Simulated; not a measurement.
# C2H9BGaN: results and run times by method

C2H9BGaN has 14 atoms, and is taken here as neutral and with spin multiplicity 1. A run at the CCSD(T)/def2-SVP level (133 basis functions) needed 26 s, on 2 threads of an Intel Xeon Platinum 8259CL (Cascade Lake).

Neighbour distances include: Ga–N 2.13 Å, Ga–C 1.98 to 2.12 Å, C–N 1.48 Å, B–C 1.48 Å. Single points, computed with an electronic-structure code. Each run used 2 threads of an Intel Xeon Platinum 8259CL (Cascade Lake).
- MP2 (def2-TZVPP, 298 functions; 13 frozen orbitals): 12 s; energy −2084.31505 hartree, correlation energy −0.91874 hartree
- CCSD(T) (def2-SVP, 133 functions; 13 frozen orbitals): 26 s; energy −2083.81700 hartree, correlation energy −0.84828 hartree

No cost ratio is given, since the runs differ in settings.

Another geometry was used too. Neighbour distances include: Ga–N 2.12 Å, Ga–C 2.02 to 2.07 Å, C–N 1.53 Å, B–C 1.50 Å. Single point, run with an electronic-structure code. Settings: def2-SVP (133 functions); no search from other starts. r²SCAN-D4 took 2.6 s on 2 threads of an Intel Xeon Platinum 8259CL (Cascade Lake). Result: energy −2085.58644 hartree, HOMO–LUMO gap 4.74 eV.

The CCSD(T)/def2-SVP run was launched with `dft run input.yaml --threads 2 --pin off --max-ram 5220MiB --events-out events.jsonl --progress --plain --runs-dir runs`.

Each time is the wall time of a single run on a shared host, where other jobs can slow it. The times of the program are those of a development build of December 2026. Unless noted, its times include a search for a lower state from other starts. Results belong to these settings; their convergence is not shown here.
